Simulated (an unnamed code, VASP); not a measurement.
# The cost of calculations on CrTlTe2

The system is a crystal of composition CrTlTe2.

Starting cell: 4 atoms, space group P-3m1, edges of 4.111, 4.111 and 7.946 Å, angles of 90°, 90° and 120°, 29.07 Å³ per atom. Relaxations at fixed volume, run with the unnamed code. Further output: populations. Settings: a 6×6×4 k mesh; spin-polarised; started from an earlier run. Each run used 4 threads of an Arm Neoverse V1.
- PBE-D4 (plane waves to 420 eV with PAW): 25 s; no gap, net moment 3.00 μB
- PBEsol (plane waves to 420 eV with PAW): 16 s; no gap, net moment 3.00 μB
- r²SCAN-D4 (plane waves to 500 eV with PAW): 54 s; no gap, net moment 3.02 μB

No ratio to PBE-D4 is drawn for r²SCAN-D4, since the runs differ in settings.

The cell is the same as at the start above. Single point with forces, stress, populations and fields on a grid, computed with VASP 6.6.1. Settings: plane waves to 400 eV with PAW (Cr_pv, Te, Tl_d); a 6×6×2 k mesh; spin-polarised. HSE06-D3(BJ) result: no gap, pressure −2.8 GPa, largest force 0.017 eV/Å, net moment 3.03 μB.

Each step of the HSE06-D3(BJ) run was launched with `mpirun -np 4 vasp_std > vasp.out`.

Each time is the wall time of a single run on a host shared with other jobs, which makes it rough. The times of the unnamed code are those of a development build of December 2026. With spin, its times can include a search for a lower state. Results belong to these settings; their convergence is not shown here.
